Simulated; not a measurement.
# In5: results and run times by method

In5 has 5 atoms, and is taken here with a charge of +1 and with spin multiplicity 1. A run at the CCSD(T)/def2-SVP level (130 basis functions) took 60 s, on 4 threads of an Arm Neoverse V2, building on an earlier run. Every run below took under five minutes.

Neighbour distances: In–In 3.09 to 3.24 Å. Single points, computed with an electronic-structure code. Settings: no search from other starts; core potential; started from an earlier run. Hardware for each run: 4 threads of an Arm Neoverse V2.
- PBE-D4 (def2-TZVP, 250 functions; also forces): 6.0 s; energy −950.61225 hartree
- r²SCAN-D4 (def2-TZVP, 250 functions): 8.5 s; energy −950.91094 hartree, HOMO–LUMO gap 0.20 eV
- BHLYP-D4 (def2-TZVP, 250 functions): 15 s; energy −950.19134 hartree, HOMO–LUMO gap 2.20 eV
- PBE0-D4 (def2-TZVP, 250 functions): 12 s; energy −950.57616 hartree, HOMO–LUMO gap 1.15 eV
- ωB97X-V (def2-TZVP, 250 functions): 66 s; energy −950.40520 hartree, HOMO–LUMO gap 4.31 eV
- CCSD(T) (def2-SVP, 130 functions; 20 frozen orbitals): 60 s; energy −946.34286 hartree, correlation energy −0.42495 hartree

No ratio to PBE-D4/def2-TZVP is drawn for the higher levels, since the runs differ in settings.

The CCSD(T)/def2-SVP run was launched with `dft run in.yaml --threads 4 --pin off --events-out ev --progress --plain --max-ram 4787MiB`.

Times are wall-clock times, each measured once on a shared host, where other jobs can slow it. The times of the program are those of a development build of December 2026. Results belong to these settings; their convergence is not shown here.
